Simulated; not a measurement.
# How long does HSE06 take for Ga48SiN47?

The system is a supercell of composition Ga48SiN47. A run at the HSE06 level (96 atoms, 1×1×1 shifted k mesh) finished in 1.8 min, on one NVIDIA H100 GPU and 4 threads of an AMD EPYC 7R13 (Zen 3), building on an earlier run. Every run below took under five minutes.

Cell: 96 atoms, edges of 11.150, 11.150 and 10.487 Å, angles of 90°, 90° and 120°, 11.76 Å³ per atom. Single points with forces, run with an electronic-structure code. Settings: spin-polarised; total moment held. Each one ran with one NVIDIA H100 GPU and 4 threads of an AMD EPYC 7R13 (Zen 3).

| Method | Basis | k mesh | Gap (eV) | Largest force (eV/Å) | Net moment (μB) | Wall time | Notes |
| --- | --- | --- | --- | --- | --- | --- | --- |
| PBE | PAW (an earlier set), 420 eV | 2×2×2 shifted | 0.18 | 0.040 | 1.00 | 31 s | started from an earlier run; also populations, field gradients and analysis of states |
| r²SCAN | PAW (an earlier set), 500 eV | 1×1×1 shifted | 0.59 | 0.097 | 1.00 | 5.0 s |  |
| HSE06 | PAW (an earlier set), 420 eV | 1×1×1 shifted | 1.12 | 0.296 | 1.00 | 1.8 min | started from an earlier run; also populations, field gradients and analysis of states |

No ratio to PBE is drawn for r²SCAN or HSE06, since the runs differ in settings.

Times are wall-clock times, each measured once on a shared host, where other jobs can slow it. Other jobs may have used the GPU too. The program was a development build of December 2026, and later builds may differ in speed. With spin, its times can include a search for a lower state. Gaps lie between the cell's highest filled and lowest empty level on the k mesh. The results hold for the settings shown, and need not be converged.
